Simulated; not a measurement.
Timings for Mg15GaSi15P32: PBEsol and HSE06

The system is a supercell of composition Mg15GaSi15P32 with a charge of +1 per cell. A run at the HSE06 level (63 atoms, 1×1×1 shifted k mesh) finished in 5.3 min, on 7 threads of an Arm Neoverse V2. Every run below took under ten minutes.

Cell: 63 atoms, edges of 11.466, 11.466 and 10.082 Å, angles of 90°, 21.04 Å³ per atom. Single point with forces, populations and analysis of states, run with an electronic-structure code. Settings: plane waves to 420 eV with PAW; a 1×1×1 shifted k mesh; no spin polarisation; symmetry off. HSE06 took 5.3 min on 7 threads of an Arm Neoverse V2. Result: gap 2.10 eV, largest force 0.150 eV/Å.

Starting cell: 63 atoms, edges of 11.466, 11.466 and 10.082 Å, angles of 90°, 21.04 Å³ per atom. Its atoms' positions may differ from those above. Relaxation of the atoms, run with an electronic-structure code. Further output: populations. Settings: plane waves to 420 eV with PAW; a 1×1×1 shifted k mesh; no spin polarisation; symmetry off. PBEsol took 2.0 min on 7 threads of an Arm Neoverse V2. Result: gap 1.08 eV.

The HSE06 run was launched with:
    dft run in.yaml --threads 7 --pin off --max-ram 13300MiB --runs-dir r --events-out ev --progress --plain

Times are wall-clock times, each measured once on a host shared with other jobs, which makes it rough. The times of the program are those of a development build of December 2026. Gaps lie between the cell's highest filled and lowest empty level on the k mesh. Results belong to these settings; their convergence is not shown here.
